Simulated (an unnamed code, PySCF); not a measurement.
# What LDA and CCSD(T) cost for C2H3AlO

C2H3AlO has 7 atoms, and is taken here as neutral and with spin multiplicity 1. A run at the CCSD(T)/def2-TZVPP level (177 basis functions) needed 31 s in the unnamed code, on 2 threads of an Arm Neoverse V1.

Neighbour distances include: Al–O 1.78 Å, Al–C 1.89 to 2.15 Å, C–O 1.37 Å, C–C 1.35 Å. Single points, run with the unnamed code. Hardware for each run: 2 threads of an Arm Neoverse V1.

| Method | Basis | Energy (hartree) | Correlation energy (hartree) | HOMO–LUMO gap (eV) | Dipole (D) | Wall time | Notes |
| --- | --- | --- | --- | --- | --- | --- | --- |
| LDA | def2-TZVPP (177 functions) | −393.41418 | – | 3.16 | – | 1.1 s |  |
| BLYP-D4 | def2-TZVPP (177 functions) | −395.69501 | – | 3.16 | – | 2.2 s |  |
| B97M-V | def2-TZVPP (177 functions) | −395.64781 | – | 3.63 | – | 8.5 s |  |
| r²SCAN-D4 | def2-TZVPP (177 functions) | −395.61380 | – | 3.73 | 1.11 | 4.6 s | also forces |
| HSE06-D4 | def2-TZVPP (177 functions) | −395.42121 | – | 4.45 | – | 2.6 s |  |
| PBE0-D4 | def2-TZVPP (177 functions) | −395.43514 | – | 5.22 | – | 2.4 s |  |
| r²SCANh-D4 | def2-TZVPP (177 functions) | −395.60266 | – | 4.47 | – | 4.5 s |  |
| B2PLYP | def2-TZVPP (177 functions) | −395.48970 | – | – | – | 4.4 s | 8 frozen orbitals |
| MP2 | def2-QZVPP (331 functions) | −394.99541 | −0.66431 | – | – | 13 s | 8 frozen orbitals |
| RPA@PBE | def2-TZVPP (177 functions) | −395.26906 | −1.00005 | – | – | 4.2 s | 8 frozen orbitals |
| CCSD(T) | def2-TZVPP (177 functions) | −394.98438 | −0.66761 | – | – | 31 s | 8 frozen orbitals |

At the same numerical settings on the same kind of machine, B2PLYP/def2-TZVPP took about 3.8 times as long as LDA/def2-TZVPP, RPA@PBE/def2-TZVPP about 3.7 times and CCSD(T)/def2-TZVPP about 27 times. No ratio to LDA/def2-TZVPP is drawn for r²SCAN-D4/def2-TZVPP or MP2/def2-QZVPP, since the runs differ in settings.

Another geometry was used too. Neighbour distances include: Al–O 1.77 Å, Al–C 1.91 to 2.17 Å, C–O 1.36 Å, C–C 1.34 Å. Single points, run with PySCF 2.14.0. Hardware for each run: 1 thread of an AMD EPYC (Zen 3).

| Method | Basis | Energy (hartree) | HOMO–LUMO gap (eV) | Dipole (D) | Notes |
| --- | --- | --- | --- | --- | --- |
| B97-3 | 6-311G (69 functions) | −395.54801 | 5.09 | 1.82 | density fitting with cc-pvtz-jkfit |
| G₀W₀@MS2 | cc-pVDZ (75 functions) | – | 8.61 | – | sfX2C |

The GW gap is that between quasiparticle levels.

The CCSD(T)/def2-TZVPP run was launched with `dft run in.yaml --threads 2 --pin off --events-out ev --progress --plain --max-ram 4352MiB`.

Each time is the wall time of a single run on a host shared with other jobs, which makes it rough. The unnamed code was a development build of December 2026, and later builds may differ in speed. Unless noted, its times include a search for a lower state from other starts. Results belong to these settings; their convergence is not shown here.
